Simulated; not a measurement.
# How long does PBE0 take for BSi4PH12?

BSi4PH12 has 18 atoms, and is taken here as neutral and with spin multiplicity 3, which need not be its ground state. A run at the PBE0-D4/def2-TZVP level (288 basis functions) finished in 93 s, on 4 threads of an Arm Neoverse V2. Every run below took under five minutes.

Neighbour distances include: Si–P 2.29 Å, Si–Si 2.35 to 2.36 Å, B–P 1.93 Å, B–Si 2.03 Å. Single points, run with an electronic-structure code. Settings: def2-TZVP (288 functions); unrestricted; no search from other starts. Each run used 4 threads of an Arm Neoverse V2.
- PBE-D4 (started from an earlier run): 14 s; energy −1530.48266 hartree
- PBE0-D4: 93 s; energy −1530.62935 hartree

No cost ratio is given, since the runs differ in settings.

The PBE0-D4 run was launched with `dft run in.yaml --threads 4 --pin off --events-out ev --progress --plain --max-ram 4787MiB`.

Each time is the wall time of a single run on a host shared with other jobs, which makes it rough. The program was a development build of December 2026, and later builds may differ in speed. The results hold for the settings shown, and need not be converged.
